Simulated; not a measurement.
# The cost of calculations on C4H6BN

C4H6BN (SMILES Bc1ccc[nH]1) has 12 atoms, and is taken here as neutral and with spin multiplicity 1. A run at the CCSD(T)/def2-SVP level (114 basis functions) took 5.7 s, on 2 threads of an Intel Xeon 6975P-C (Granite Rapids). Every run below took under ten seconds.

Neighbour distances include: C–N 1.35 to 1.40 Å, C–C 1.40 to 1.41 Å, B–C 1.51 Å, N–H 1.01 Å. Single points, computed with an electronic-structure code. Each run used 2 threads of an Intel Xeon 6975P-C (Granite Rapids).

| Method | Basis | Energy (hartree) | Correlation energy (hartree) | Wall time | Notes |
| --- | --- | --- | --- | --- | --- |
| MP2 | def2-TZVPP (270 functions) | −235.10793 | −0.94296 | 6.6 s | 6 frozen orbitals |
| CCSD(T) | def2-SVP (114 functions) | −234.75751 | −0.84900 | 5.7 s | 6 frozen orbitals |

No cost ratio is given, since the runs differ in settings.

Another geometry was used too. Neighbour distances include: C–N 1.34 to 1.38 Å, C–C 1.38 to 1.40 Å, B–C 1.51 Å, N–H 1.01 Å. Single point, computed with an electronic-structure code. Settings: def2-SVP (114 functions); no search from other starts. r²SCAN-D4 took 1.2 s on 2 threads of an Intel Xeon 6975P-C (Granite Rapids). Result: energy −235.30753 hartree, HOMO–LUMO gap 3.93 eV.

The CCSD(T)/def2-SVP run was launched with `dft run input.yaml --threads 2 --pin off --max-ram 5220MiB --events-out events.jsonl --progress --plain --runs-dir runs`.

Times are wall-clock times, each measured once on a shared host, where other jobs can slow it. The times of the program are those of a development build of December 2026. Unless noted, its times include a search for a lower state from other starts. Results belong to these settings; their convergence is not shown here.
